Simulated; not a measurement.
# What HF and r²SCAN cost for GeSiNH3Cl

GeSiNH3Cl (SMILES Cl[SiH-][NH+]=[GeH]) has 7 atoms, and is taken here as neutral and with spin multiplicity 2. A run at the r²SCAN-D4/def2-SVP level (97 basis functions) took 3.9 s, on 2 threads of an Arm Neoverse V2. Every run below took under ten seconds.

Neighbour distances include: Ge–N 1.86 Å, Si–Cl 2.04 Å, Si–N 1.72 Å, Ge–H 1.67 Å. Single points, computed with an electronic-structure code. Settings: unrestricted. Each one ran with 2 threads of an Arm Neoverse V2.

| Method | Basis | Energy (hartree) | Wall time | Notes |
| --- | --- | --- | --- | --- |
| r²SCAN-D4 | def2-SVP (97 functions) | −2882.63334 | 3.9 s | no search from other starts |
| HF | STO-3G (44 functions) | −2847.41500 | 0.54 s |  |

No cost ratio is given, since the runs differ in settings.

The r²SCAN-D4/def2-SVP run was launched with `dft run input.yaml --threads 2 --pin off --max-ram 4350MiB --events-out events.jsonl --progress --plain --runs-dir runs`.

Each time is the wall time of a single run on a shared host, where other jobs can slow it. The times of the program are those of a development build of December 2026. Unless noted, its times include a search for a lower state from other starts. The results hold for the settings shown, and need not be converged.
